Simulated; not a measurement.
# Timings for GeSiNH: PBE, CCSDT(Q) and more

GeSiNH has 4 atoms, and is taken here as neutral and with spin multiplicity 1. A run at the CCSDT(Q)/cc-pVDZ level (64 basis functions) took 22 s, on 1 thread of an Arm Neoverse V2. Every run below took under a minute.

Neighbour distances: Ge–Si 2.42 Å, Si–N 1.57 Å, Ge–H 1.59 Å. Single points, run with an electronic-structure code. Settings: cc-pVDZ (64 functions). Each one ran with 1 thread of an Arm Neoverse V2.

| Method | Energy (hartree) | Correlation energy (hartree) | Wall time | Notes |
| --- | --- | --- | --- | --- |
| PBE | −2421.17492 | – | 12 s | unrestricted |
| r²SCAN | −2421.61780 | – | 30 s | unrestricted |
| HF | −2419.16858 | – | 12 s | unrestricted |
| B3LYP | −2421.75144 | – | 8.5 s | unrestricted |
| PBE0 | −2421.23271 | – | 7.0 s | unrestricted |
| ωB97M-V | −2421.52929 | – | 22 s | unrestricted |
| B2PLYP | −2421.08833 | – | 16 s | 20 frozen orbitals; unrestricted |
| MP2 | −2419.45802 | −0.28944 | 13 s | 15 frozen orbitals; unrestricted |
| RPA@PBE | −2419.67521 | −0.59295 | 15 s | 20 frozen orbitals; unrestricted |
| CCSD(T) | −2419.52991 | −0.36134 | 52 s | 20 frozen orbitals; unrestricted |
| CCSDT(Q) | −2419.54122 | −0.40799 | 22 s | 20 frozen orbitals |

No ratio to PBE is drawn for the higher levels, because of different settings or searches for a lower state. ⟨S²⟩ of the unrestricted determinant reaches 1.16, against 0.00 for a pure spin state. The T1 diagnostic reaches 0.099, so coupled cluster is less dependable here than usual.

The CCSDT(Q) run was launched with `dft run in.yaml --threads 1 --pin off --events-out ev --progress --plain --max-ram 2393MiB`.

Each time is the wall time of a single run on a shared host, where other jobs can slow it. The program was a development build of December 2026, and later builds may differ in speed. Unless noted, its times include a search for a lower state from other starts. Results belong to these settings; their convergence is not shown here.
